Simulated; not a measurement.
# Timings for Ca3AsCl3: PBE, HSE06 and more

The system is a crystal of composition Ca3AsCl3. A run at the HSE06 level (7 atoms, 4×4×4 k mesh) took 87 s, on 4 threads of an Arm Neoverse V2. Every run below took under five minutes.

Cell: 7 atoms, space group Pm-3m, edges of 5.745 Å, angles of 90°, 27.08 Å³ per atom. Single points with forces, stress and bands on a path, run with an electronic-structure code. Settings: a 4×4×4 k mesh; no spin polarisation. Each one ran with 4 threads of an Arm Neoverse V2.

| Method | Basis | Gap (eV) | Pressure (GPa) | Wall time | Notes |
| --- | --- | --- | --- | --- | --- |
| PBE | PAW, 420 eV | 1.81 | 0.7 | 4.8 s |  |
| r²SCAN | PAW, 500 eV | 2.18 | 0.0 | 4.7 s |  |
| HSE06 | PAW, 420 eV | 2.76 | 0.5 | 87 s | also fields on a grid |
| PBE0 | PAW, 420 eV | 3.45 | 0.4 | 88 s |  |

No ratio to PBE is drawn for r²SCAN, HSE06 or PBE0, since the runs differ in settings. The gap is 0.95 eV wider with HSE06 than with PBE.

Starting cell: 7 atoms, space group Pm-3m, edges of 5.779 Å, angles of 90°, 27.57 Å³ per atom. Relaxation of cell and atoms, computed with an electronic-structure code. Settings: plane waves to 500 eV with PAW; a 4×4×4 k mesh; no spin polarisation. r²SCAN took 13 s on 4 threads of an Arm Neoverse V2. Result: relaxed volume 27.08 Å³/atom, gap 2.18 eV.

The HSE06 run was launched with `dft run input.yaml --threads 4 --pin off --max-ram 5529MiB --backend cpu --events-out ev --progress --plain --runs-dir out`.

Each time is the wall time of a single run on a host shared with other jobs, which makes it rough. The times of the program are those of a development build of December 2026. Gaps are read on the k mesh, which can miss the band edges. Results belong to these settings; their convergence is not shown here.
